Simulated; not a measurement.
# The cost of calculations on Rb5H4

Rb5H4 has 9 atoms, and is taken here as neutral and with spin multiplicity 2. A run at the CCSD(T)/def2-SVP level (140 basis functions) needed 4.1 min, on 4 threads of an Arm Neoverse V1, building on an earlier run.

Neighbour distances: Rb–Rb 4.07 to 5.15 Å, Rb–H 2.74 to 2.88 Å. Single points, run with an electronic-structure code. Settings: unrestricted; no search from other starts. Hardware for each run: 4 threads of an Arm Neoverse V1.

| Method | Basis | Energy (hartree) | Correlation energy (hartree) | Dipole (D) | Wall time | Notes |
| --- | --- | --- | --- | --- | --- | --- |
| PBE-D4 | def2-TZVP (189 functions) | −122.83827 | – | 4.72 | 11 s | core potential; started from an earlier run; also forces |
| r²SCAN-D4 | def2-TZVP (189 functions) | −122.91445 | – | – | 20 s | core potential; started from an earlier run |
| HF | STO-3G (114 functions) | −14540.30428 | – | – | 3.0 s |  |
| HSE06-D4 | def2-TZVP (189 functions) | −122.83180 | – | – | 13 s | core potential; started from an earlier run |
| PBE0-D4 | def2-TZVP (189 functions) | −122.84150 | – | – | 13 s | core potential; started from an earlier run |
| ωB97X-V | def2-TZVP (189 functions) | −122.81594 | – | – | 46 s | core potential; started from an earlier run |
| MP2 | def2-TZVP (189 functions) | −121.71965 | −0.42382 | – | 5.5 s | no frozen orbitals; core potential; started from an earlier run |
| CCSD(T) | def2-SVP (140 functions) | −121.69286 | −0.40308 | – | 4.1 min | no frozen orbitals; core potential; started from an earlier run |

No ratio to PBE-D4/def2-TZVP is drawn for the higher levels, since the runs differ in settings.

The CCSD(T)/def2-SVP run was launched with `dft run in.yaml --threads 4 --pin off --events-out ev --progress --plain --max-ram 4787MiB`.

Each time is the wall time of a single run on a shared host, where other jobs can slow it. The program was a development build of December 2026, and later builds may differ in speed. Results belong to these settings; their convergence is not shown here.
